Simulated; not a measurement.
# The cost of calculations on C5H9BSi

C5H9BSi (SMILES CC1=CBC=C1[SiH3]) has 16 atoms, and is taken here as neutral and with spin multiplicity 1. A run at the CCSD(T)/def2-SVP level (147 basis functions) took 68 s, on 2 threads of an Arm Neoverse V1. Every run below took under five minutes.

Neighbour distances include: Si–C 1.88 Å, C–C 1.36 to 1.54 Å, B–C 1.56 to 1.60 Å, Si–H 1.50 to 1.51 Å. Single points, computed with an electronic-structure code. Each one ran with 2 threads of an Arm Neoverse V1.

| Method | Basis | Energy (hartree) | Correlation energy (hartree) | Wall time | Notes |
| --- | --- | --- | --- | --- | --- |
| MP2 | def2-TZVPP (354 functions) | −509.25059 | −1.01984 | 29 s | 11 frozen orbitals |
| CCSD(T) | def2-SVP (147 functions) | −508.84375 | −0.94990 | 68 s | 11 frozen orbitals |

No cost ratio is given, since the runs differ in settings.

Another geometry was used too. Neighbour distances include: Si–C 1.88 Å, C–C 1.34 to 1.51 Å, B–C 1.55 to 1.58 Å, Si–H 1.46 to 1.47 Å. Single point, run with an electronic-structure code. Settings: def2-SVP (147 functions); no search from other starts. r²SCAN-D4 took 4.2 s on 2 threads of an Arm Neoverse V1. Result: energy −509.80756 hartree, HOMO–LUMO gap 1.97 eV.

The CCSD(T)/def2-SVP run was launched with `dft run input.yaml --threads 2 --pin off --max-ram 5220MiB --events-out events.jsonl --progress --plain --runs-dir runs`.

Times are wall-clock times, each measured once on a host shared with other jobs, which makes it rough. The program was a development build of December 2026, and later builds may differ in speed. Unless noted, its times include a search for a lower state from other starts. Results belong to these settings; their convergence is not shown here.
